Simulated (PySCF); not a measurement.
# How long does PBE0 take for C2H8ClPSi2?

C2H8ClPSi2 (SMILES Cl[SiH]1CC[SiH2]P1) has 14 atoms, and is taken here as neutral and with spin multiplicity 1. An NMR calculation at the PBE0/pcSseg-1 level (170 basis functions) finished in 26 s in PySCF, on 1 thread of an Arm Neoverse V2. Every run below took under a minute.

Neighbour distances include: Si–Cl 2.02 Å, Si–P 2.25 Å, Si–C 1.92 Å, C–C 1.53 Å. NMR calculations, computed with PySCF 2.14.0 (with in-house routines). Settings: pcSseg-1 (170 functions); density fitting. Each run used 1 thread of an Arm Neoverse V2.

| Method | Mean C shielding (ppm) | Mean H shielding (ppm) | HOMO–LUMO gap (eV) | Wall time | Notes |
| --- | --- | --- | --- | --- | --- |
| revPBE | 164.1 | 29.18 | 5.15 | 27 s | also field gradients |
| BHandHLYP | 171.5 | 29.61 | 8.86 | 23 s | also fields on a grid |
| PBE0 | 170.4 | 29.23 | 7.00 | 26 s | also field gradients and fields on a grid |

No ratio to revPBE is drawn for BHandHLYP or PBE0, since the runs differ in settings.

Each time is the wall time of a single run on a shared host, where other jobs can slow it. Results belong to these settings; their convergence is not shown here.
